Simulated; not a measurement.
Timings for C3H5N: PBE, CCSD(T) and more

C3H5N has 9 atoms, and is taken here as neutral and with spin multiplicity 1. A run at the CCSD(T)/def2-TZVPP level (194 basis functions) needed 71 s, on 2 threads of an Arm Neoverse V1.

Neighbour distances: C–N 1.27 to 1.43 Å, C–C 1.57 Å, C–H 1.09 Å. Single points, computed with an electronic-structure code. Settings: def2-TZVPP (194 functions). Hardware for each run: 2 threads of an Arm Neoverse V1.

Method     Energy (hartree)  Correlation energy (hartree)  HOMO–LUMO gap (eV)  Wall time  Notes
PBE-D4     −171.79785        –                             –                   2.2 s
r²SCAN-D4  −171.91010        –                             –                   4.3 s
B3LYP-D4   −172.02847        –                             –                   2.9 s
PBE0-D4    −171.81109        –                             6.51                3.1 s
ωB97M-V    −171.94039        –                             –                   9.5 s
CCSD(T)    −171.64729        −0.74394                      –                   71 s       4 frozen orbitals

On like hardware and at like settings, r²SCAN-D4 took about 2.0 times as long as PBE-D4, ωB97M-V about 4.4 times and CCSD(T) about 33 times.

The CCSD(T) run was launched with:
    dft run in.yaml --threads 2 --pin off --events-out ev --progress --plain --max-ram 4352MiB

Each time is the wall time of a single run on a host shared with other jobs, which makes it rough. The program was a development build of December 2026, and later builds may differ in speed. Unless noted, its times include a search for a lower state from other starts. Results belong to these settings; their convergence is not shown here.
